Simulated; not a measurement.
# C3H8AlClO at 3 levels of theory: results, times and hardware

C3H8AlClO (SMILES CO[CH2][Al]([CH3])[Cl]) has 14 atoms, and is taken here as neutral and with spin multiplicity 1. A run at the CCSD(T)/def2-SVP level (132 basis functions) needed 27 s, on 2 threads of an Arm Neoverse V1. Every run below took under a minute.

Neighbour distances: Al–Cl 2.13 Å, Al–C 1.94 to 1.98 Å, C–O 1.39 to 1.43 Å, C–H 1.10 to 1.12 Å. Single points, run with an electronic-structure code. Hardware for each run: 2 threads of an Arm Neoverse V1.
- MP2 (def2-TZVPP, 320 functions; 14 frozen orbitals): 12 s; energy −895.72491 hartree, correlation energy −1.02840 hartree
- CCSD(T) (def2-SVP, 132 functions; 14 frozen orbitals): 27 s; energy −895.12842 hartree, correlation energy −0.89540 hartree

No ratio is drawn from the two times, since the runs differ in settings.

Another geometry was used too. Neighbour distances: Al–Cl 2.03 Å, Al–C 1.99 to 2.04 Å, C–O 1.38 to 1.43 Å, C–H 1.09 to 1.12 Å. Single point, run with an electronic-structure code. Settings: def2-SVP (132 functions); no search from other starts. r²SCAN-D4 took 3.3 s on 2 threads of an Arm Neoverse V1. Result: energy −896.50124 hartree, HOMO–LUMO gap 4.31 eV.

The CCSD(T)/def2-SVP run was launched with `dft run input.yaml --threads 2 --pin off --max-ram 5220MiB --events-out events.jsonl --progress --plain --runs-dir runs`.

Times are wall-clock times, each measured once on a host shared with other jobs, which makes it rough. The program was a development build of December 2026, and later builds may differ in speed. Unless noted, its times include a search for a lower state from other starts. The results hold for the settings shown, and need not be converged.
